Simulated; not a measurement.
# What PBE and CCSD(T) cost for MgAsH2

MgAsH2 has 4 atoms, and is taken here with a charge of +1 and with spin multiplicity 5, which need not be its ground state. A run at the CCSD(T)/def2-QZVPP level (212 basis functions) finished in 14 min, on 1 thread of an Arm Neoverse V2.

Neighbour distances: Mg–As 2.97 Å, As–H 1.54 Å, Mg–H 1.79 Å. Single points, run with an electronic-structure code.

| Method | Basis | Energy (hartree) | Correlation energy (hartree) | Wall time | Hardware | Notes |
| --- | --- | --- | --- | --- | --- | --- |
| BLYP | def2-QZVPP (212 functions) | −2436.80230 | – | 11 s | 1 thread, Arm Neoverse V2 | unrestricted |
| PBE | def2-QZVPP (212 functions) | −2436.28441 | – | 12 s | 1 thread, Arm Neoverse V2 | unrestricted |
| B97M-V | def2-QZVPP (212 functions) | −2436.28199 | – | 38 s | 1 thread, Arm Neoverse V2 | unrestricted |
| r²SCAN | def2-QZVPP (212 functions) | −2436.71510 | – | 23 s | 1 thread, Arm Neoverse V2 | unrestricted |
| HF | def2-QZVPP (212 functions) | −2434.64795 | – | 8.5 s | 1 thread, Arm Neoverse V2 | unrestricted |
| B3LYP | def2-QZVPP (212 functions) | −2436.80913 | – | 14 s | 1 thread, Arm Neoverse V2 | unrestricted |
| PBE0 | def2-QZVPP (212 functions) | −2436.36796 | – | 14 s | 1 thread, Arm Neoverse V2 | unrestricted |
| ωB97M-V | def2-QZVPP (212 functions) | −2436.58872 | – | 77 s | 1 thread, Arm Neoverse V2 | unrestricted |
| B2PLYP | def2-QZVPP (212 functions) | −2436.21516 | – | 21 s | 1 thread, Arm Neoverse V2 | 19 frozen orbitals; unrestricted |
| CCSD(T) | def2-TZVPP (108 functions) | −2434.72301 | −0.13605 | 3.3 s | 1 × NVIDIA H100 + 2 threads, AMD EPYC 7R13 (Zen 3) | 19 frozen orbitals; restricted open-shell |
| CCSD(T) | def2-QZVPP (212 functions) | −2434.78542 | −0.14384 | 14 min | 1 thread, Arm Neoverse V2 | 19 frozen orbitals; restricted open-shell |

No ratio to PBE/def2-QZVPP is drawn for the higher levels, because of different hardware or settings or searches for a lower state.

The CCSD(T)/def2-QZVPP run was launched with `dft run in.yaml --threads 1 --pin off --events-out ev --progress --plain --max-ram 2393MiB`.

Each time is the wall time of a single run on a shared host, where other jobs can slow it. Other jobs may have used the GPU too. The times of the program are those of a development build of December 2026. Unless noted, its times include a search for a lower state from other starts. The results hold for the settings shown, and need not be converged.
